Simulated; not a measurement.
# Timings for RbCuO2: PBE and r²SCAN

The system is a crystal of composition RbCuO2. A relaxation of cell and atoms at the r²SCAN level (8 atoms, 6×6×6 k mesh) needed 4.8 min, on 1 thread of an Arm Neoverse V1. Every run below took under ten minutes.

Starting cell: 8 atoms, space group Cmcm, edges of 6.465, 6.465 and 5.492 Å, angles of 90°, 90° and 135.1°, 20.25 Å³ per atom. Relaxations of cell and atoms, run with an electronic-structure code. Settings: a 6×6×6 k mesh; no spin polarisation. Hardware for each run: 1 thread of an Arm Neoverse V1.

| Method | Basis | Relaxed volume (Å³/atom) | Gap (eV) | Wall time |
| --- | --- | --- | --- | --- |
| PBE | PAW, 420 eV | 20.43 | 0.89 | 76 s |
| r²SCAN | PAW, 500 eV | 19.42 | 1.33 | 4.8 min |

No cost ratio is given, since the runs differ in settings.

The r²SCAN run was launched with `dft run input.yaml --threads 1 --pin off --max-ram 2560MiB --backend cpu --events-out ev --progress --plain --runs-dir out`.

Each time is the wall time of a single run on a shared host, where other jobs can slow it. The program was a development build of December 2026, and later builds may differ in speed. Gaps are read on the k mesh, which can miss the band edges. Results belong to these settings; their convergence is not shown here.
